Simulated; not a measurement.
Timings for C7H5NO5W: PBE, RPA@HF and more

C7H5NO5W has 19 atoms, and is taken here with a charge of −1 and with spin multiplicity 2. A run at the RPA@HF/def2-SVP level (239 basis functions) took 83 s, on 4 threads of an Arm Neoverse V2. Every run below took under five minutes.

Neighbour distances include: W–C 2.06 to 2.22 Å, C–O 1.16 to 1.17 Å, C–N 1.33 Å, C–C 1.50 Å. Single points, computed with an electronic-structure code. Settings: def2-SVP (239 functions); no search from other starts; core potential. Each one ran with 4 threads of an Arm Neoverse V2.

Method     Energy (hartree)  Correlation energy (hartree)  Wall time  Notes
PBE-D4     −766.63854        –                             26 s       unrestricted; started from an earlier run
r²SCAN-D4  −767.00419        –                             51 s       unrestricted; started from an earlier run
PBE0-D4    −766.54018        –                             27 s       unrestricted
RPA@HF     −765.06299        −2.45521                      83 s       13 frozen orbitals; restricted open-shell

No ratio to PBE-D4 is drawn for r²SCAN-D4, PBE0-D4 or RPA@HF, because of different settings or a start from an earlier run. The highest filled level lies above zero in at least one run, where the extra charge is then held only by the finite basis.

The RPA@HF run was launched with:
    dft run in.yaml --threads 4 --pin off --events-out ev --progress --plain --max-ram 6963MiB

Times are wall-clock times, each measured once on a host shared with other jobs, which makes it rough. The program was a development build of December 2026, and later builds may differ in speed. Results belong to these settings; their convergence is not shown here.
